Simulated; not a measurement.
# How long does r²SCAN take for ZrCu?

The system is a crystal of composition ZrCu. A run at the r²SCAN level (8 atoms, 4×4×4 k mesh) finished in 86 s, on 1 thread of an AMD EPYC 7R43 (Zen 3).

Cell: 8 atoms, space group Cm, edges of 5.264, 5.264 and 5.269 Å, angles of 98°, 98° and 102.9°, 17.35 Å³ per atom. Single points with forces and stress, run with an electronic-structure code. Settings: a 4×4×4 k mesh; no spin polarisation.

| Method | Basis | Gap (eV) | Pressure (GPa) | Largest force (eV/Å) | Wall time | Hardware |
| --- | --- | --- | --- | --- | --- | --- |
| PBE | PAW, 420 eV | none | 1.9 | 0.163 | 11 s | 4 threads, Intel Xeon at 2.5 GHz (Skylake/Cascade Lake) |
| r²SCAN | PAW, 500 eV | none | 0.0 | 0.043 | 86 s | 1 thread, AMD EPYC 7R43 (Zen 3) |

No ratio is drawn from the two times, since the runs differ in hardware and settings.

The r²SCAN run was launched with `dft run input.yaml --threads 1 --pin off --max-ram 2560MiB --backend cpu --events-out ev --progress --plain --runs-dir out`.

Each time is the wall time of a single run on a shared host, where other jobs can slow it. The program was a development build of December 2026, and later builds may differ in speed. The results hold for the settings shown, and need not be converged.
